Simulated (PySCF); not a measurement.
# How long does PBE0 take for C4H9O?

C4H9O (SMILES [CH2-]CCCO) has 14 atoms, and is taken here with a charge of −1 and with spin multiplicity 1. A run at the PBE0-D3(BJ)/ma-def2-TZVP level (229 basis functions) needed 20 s in PySCF, on 1 thread of an Arm Neoverse N1. Every run below took under a minute.

Neighbour distances: C–O 1.43 Å, C–C 1.50 to 1.56 Å, O–H 0.96 Å, C–H 1.10 to 1.11 Å. Single points, computed with PySCF 2.14.0 (with in-house routines). Settings: ma-def2-TZVP (229 functions); density fitting. Hardware for each run: 1 thread of an Arm Neoverse N1.
- PBE-D3(BJ): 43 s; energy −232.79857 hartree, HOMO–LUMO gap 0.83 eV
- LC-ωPBE: 46 s; energy −232.94102 hartree, HOMO–LUMO gap 5.15 eV
- PBE0-D3(BJ): 20 s; energy −232.81631 hartree, HOMO–LUMO gap 1.90 eV

On like hardware and at like settings, PBE0-D3(BJ) took about 0.47 times as long as PBE-D3(BJ). A ratio under one can come from fewer iterations or a quieter host. The highest filled level lies above zero in at least one run, where the extra charge is then held only by the finite basis.

Each time is the wall time of a single run on a host shared with other jobs, which makes it rough. The results hold for the settings shown, and need not be converged.
